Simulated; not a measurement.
# The cost of calculations on W24AgS48

The system is a supercell of composition W24AgS48 with a charge of −1 per cell. A run at the HSE06 level (73 atoms, 1×1×1 shifted k mesh) needed 73 s, on one NVIDIA H100 GPU and 4 threads of an AMD EPYC 7R13 (Zen 3), building on an earlier run.

Cell: 73 atoms, edges of 10.833, 10.833 and 12.165 Å, angles of 90°, 90° and 120°, 16.93 Å³ per atom. Single points with forces, computed with an electronic-structure code. Settings: spin-polarised; total moment held. Each one ran with one NVIDIA H100 GPU and 4 threads of an AMD EPYC 7R13 (Zen 3).

| Method | Basis | k mesh | Gap (eV) | Largest force (eV/Å) | Net moment (μB) | Wall time | Notes |
| --- | --- | --- | --- | --- | --- | --- | --- |
| PBE | PAW (an earlier set), 420 eV | 2×2×2 shifted | none | 0.269 | 2.00 | 27 s | started from an earlier run; also populations, field gradients and analysis of states |
| r²SCAN | PAW (an earlier set), 500 eV | 2×2×2 shifted | none | 0.326 | 2.00 | 32 s |  |
| HSE06 | PAW (an earlier set), 420 eV | 1×1×1 shifted | – | 0.520 | – | 73 s | started from an earlier run; also populations, field gradients and analysis of states |

No ratio to PBE is drawn for r²SCAN or HSE06, since the runs differ in settings. At one k point in this cell, the results of HSE06 may be off.

Each time is the wall time of a single run on a shared host, where other jobs can slow it. Other jobs may have used the GPU too. The program was a development build of December 2026, and later builds may differ in speed. With spin, its times can include a search for a lower state. The results hold for the settings shown, and need not be converged.
